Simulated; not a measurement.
# AlSiNH3: results and run times by method

AlSiNH3 (SMILES [NH+]1=[Si][AlH2-]1) has 6 atoms, and is taken here as neutral and with spin multiplicity 2. A run at the CCSD(T)/def2-SVP level (65 basis functions) needed 7.5 s, on 1 thread of an Arm Neoverse N1.

Neighbour distances include: Al–Si 2.67 Å, Si–N 1.69 Å, Al–N 1.88 Å, Al–H 1.59 Å. Single points, run with an electronic-structure code. Settings: unrestricted. Each run used 1 thread of an Arm Neoverse N1.
- PBE0 (def2-TZVPD, 150 functions; also forces): 18 s; energy −588.19094 hartree, dipole 2.00 D
- MP2 (def2-TZVPP, 157 functions; 11 frozen orbitals): 15 s; energy −587.45183 hartree, correlation energy −0.37596 hartree
- CCSD(T) (def2-SVP, 65 functions; 11 frozen orbitals): 7.5 s; energy −587.16901 hartree, correlation energy −0.35051 hartree

No ratio to PBE0/def2-TZVPD is drawn for MP2/def2-TZVPP or CCSD(T)/def2-SVP, since the runs differ in settings.

Another geometry was used too. Neighbour distances include: Al–Si 2.47 Å, Si–N 1.71 Å, Al–N 1.86 Å, Al–H 1.56 Å. Single point, computed with an electronic-structure code. Settings: def2-SVP (65 functions); unrestricted; no search from other starts. r²SCAN-D4 took 6.0 s on 1 thread of an Arm Neoverse N1. Result: energy −588.14837 hartree.

The CCSD(T)/def2-SVP run was launched with `dft run input.yaml --threads 1 --pin off --max-ram 2610MiB --events-out events.jsonl --progress --plain --runs-dir runs`.

Times are wall-clock times, each measured once on a shared host, where other jobs can slow it. The program was a development build of December 2026, and later builds may differ in speed. Unless noted, its times include a search for a lower state from other starts. The results hold for the settings shown, and need not be converged.
